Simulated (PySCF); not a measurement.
How long does PBE0 take for CH9BN2?

CH9BN2 (SMILES C[NH2+][BH2-]N) has 13 atoms, and is taken here as neutral and with spin multiplicity 1. An NMR calculation at the PBE0/aug-cc-pVDZ level (173 basis functions) took 11 s in PySCF, on 1 thread of an AMD EPYC 7B13 (Zen 3). Every run below took under a minute.

Neighbour distances include: C–N 1.45 Å, B–N 1.49 to 1.72 Å, N–H 1.01 Å, C–H 1.09 Å. NMR calculations, run with PySCF 2.14.0 (with in-house routines). Settings: density fitting. Hardware for each run: 1 thread of an AMD EPYC 7B13 (Zen 3).

Method     Basis                         Mean C shielding (ppm)  Mean H shielding (ppm)  HOMO–LUMO gap (eV)  Wall time  Notes
revPBE     aug-pcSseg-1 (185 functions)  155.1                   29.59                   3.89                21 s
CAM-B3LYP  aug-pcSseg-1 (185 functions)  157.1                   29.64                   7.69                15 s
PBE0       aug-cc-pVDZ (173 functions)   171.4                   29.71                   6.46                11 s       continuum solvent, dichloromethane

At the same numerical settings on the same kind of machine, CAM-B3LYP/aug-pcSseg-1 took about 0.73 times as long as revPBE/aug-pcSseg-1. A ratio under one can come from fewer iterations or a quieter host. No ratio to revPBE/aug-pcSseg-1 is drawn for PBE0/aug-cc-pVDZ, since the runs differ in settings.

Times are wall-clock times, each measured once on a shared host, where other jobs can slow it. Results belong to these settings; their convergence is not shown here.
